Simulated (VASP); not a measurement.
The cost of calculations on YBi2O4I

The system is a disordered cell of composition YBi2O4I. A run at the r²SCAN level (8 atoms, 3×4×3 shifted k mesh) finished in 6.3 min in VASP, with 1 MPI rank on an Intel Xeon Platinum 8488C (Sapphire Rapids). Every run below took under ten minutes.

Cell: 8 atoms, edges of 5.733, 4.585 and 5.693 Å, angles of 84.5°, 94.2° and 87.3°, 18.54 Å³ per atom. Single point with forces and stress, run with VASP 6.6.1. Settings: plane waves to 580 eV with PAW (Bi_d, I, O, Y_sv); a 3×4×3 shifted k mesh; no spin polarisation. r²SCAN took 6.3 min with 1 MPI rank on an Intel Xeon Platinum 8488C (Sapphire Rapids). Result: no gap, pressure 1.0 GPa, largest force 3.054 eV/Å.

The forces show that the atoms are well away from equilibrium. The time of r²SCAN includes a first step with PBE, which took 2.0 min.

Another structure of this composition: 8 atoms, edges of 5.032, 5.406 and 6.116 Å, angles of 87.4°, 92.6° and 98.7°, 20.52 Å³ per atom. Single point with forces and stress, run with VASP 6.6.1. Settings: plane waves to 520 eV with PAW (Bi_d, I, O, Y_sv); a 4×4×3 shifted k mesh; no spin polarisation. PBE took 4.3 min with 1 MPI rank on an AMD EPYC 7R13 (Zen 3). Result: no gap, pressure −5.1 GPa, largest force 2.975 eV/Å.

The forces show that the atoms are well away from equilibrium. A busy host probably lengthened the run of PBE.

Each step of the r²SCAN run was launched with:
    mpirun -np 1 vasp_std > vasp.out

Each time is the wall time of a single run on a shared host, where other jobs can slow it. The results hold for the settings shown, and need not be converged.
